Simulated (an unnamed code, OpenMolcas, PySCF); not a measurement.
# The cost of calculations on C2H2Cl4

C2H2Cl4 (SMILES ClC(Cl)C(Cl)Cl) has 8 atoms, and is taken here as neutral and with spin multiplicity 1. A run at the CCSD(T)/def2-TZVPP level (258 basis functions) took 80 s in the unnamed code, on 4 threads of an Arm Neoverse V1.

Neighbour distances: C–Cl 1.77 Å, C–C 1.53 Å, C–H 1.09 Å. Single points, computed with the unnamed code. Hardware for each run: 4 threads of an Arm Neoverse V1.

| Method | Basis | Energy (hartree) | Correlation energy (hartree) | HOMO–LUMO gap (eV) | Wall time | Notes |
| --- | --- | --- | --- | --- | --- | --- |
| LDA | def2-TZVPP (258 functions) | −1911.64978 | – | 5.60 | 2.4 s |  |
| revPBE-D4 | def2-TZVPP (258 functions) | −1917.96479 | – | 5.70 | 2.7 s |  |
| B97M-V | def2-TZVPP (258 functions) | −1917.81614 | – | 6.44 | 13 s |  |
| r²SCAN-D4 | def2-TZVPP (258 functions) | −1918.12908 | – | 6.19 | 7.0 s | also forces |
| BHLYP-D4 | def2-TZVPP (258 functions) | −1918.24927 | – | 10.73 | 5.5 s |  |
| HSE06-D4 | def2-TZVPP (258 functions) | −1917.57190 | – | 7.43 | 5.5 s |  |
| PBE0-D4 | def2-TZVPP (258 functions) | −1917.60745 | – | 8.22 | 5.5 s |  |
| PBE-QIDH | def2-TZVPP (258 functions) | −1917.25409 | – | – | 7.5 s | 22 frozen orbitals |
| MP2 | def2-QZVPP (454 functions) | −1916.20872 | −1.19963 | – | 31 s | 22 frozen orbitals |
| RPA@PBE | def2-TZVPP (258 functions) | −1916.65771 | −1.77355 | – | 6.5 s | 22 frozen orbitals |
| CCSD(T) | def2-TZVPP (258 functions) | −1916.17163 | −1.21656 | – | 80 s | 22 frozen orbitals |

On like hardware and at like settings, PBE-QIDH/def2-TZVPP took about 3.2 times as long as LDA/def2-TZVPP, RPA@PBE/def2-TZVPP about 2.8 times and CCSD(T)/def2-TZVPP about 34 times. No ratio to LDA/def2-TZVPP is drawn for r²SCAN-D4/def2-TZVPP or MP2/def2-QZVPP, since the runs differ in settings.

Another geometry was used too. Neighbour distances: C–Cl 1.77 to 1.78 Å, C–C 1.52 Å, C–H 1.09 Å. Single points, run with PySCF 2.14.0. Settings: cc-pVDZ (110 functions). Each run used 1 thread of an Intel Xeon 6975P-C (Granite Rapids).

| Method | Energy (hartree) | Correlation energy (hartree) | HOMO–LUMO gap (eV) | Notes |
| --- | --- | --- | --- | --- |
| PBE | −1917.37509 | – | 5.67 |  |
| r²SCAN | −1918.06392 | – | 6.19 |  |
| B3LYP | −1918.27502 | – | 7.68 |  |
| B2PLYP | −1917.55384 | – | – | 22 frozen orbitals |
| CCSD(T) | −1915.80005 | −0.90409 | – | 22 frozen orbitals |

Neighbour distances: C–Cl 1.77 Å, C–C 1.53 Å, C–H 1.09 Å. Single points, run with OpenMolcas 26.06. Settings: cc-pVDZ (110 functions). Each run used 1 thread of an Arm Neoverse V2.

| Method | Energy (hartree) | Correlation energy (hartree) | HOMO–LUMO gap (eV) | Notes |
| --- | --- | --- | --- | --- |
| PBE | −1917.37454 | – | 5.77 | also forces |
| r²SCAN | −1918.06349 | – | 6.30 | also forces |
| HF | −1914.89626 | – | 15.96 | also forces |
| B3LYP | −1918.27462 | – | 7.78 | also forces |
| B2PLYP | −1917.55359 | – | – | 22 frozen orbitals |
| MP2 | −1915.72090 | −0.82464 | – | 22 frozen orbitals |
| CCSD(T) | −1915.79974 | −0.90348 | – | 22 frozen orbitals; Cholesky decomposition |

The CCSD(T)/def2-TZVPP run was launched with `dft run in.yaml --threads 4 --pin off --events-out ev --progress --plain --max-ram 10444MiB`.

Each time is the wall time of a single run on a shared host, where other jobs can slow it. The times of the unnamed code are those of a development build of December 2026. Unless noted, its times include a search for a lower state from other starts. Results belong to these settings; their convergence is not shown here.
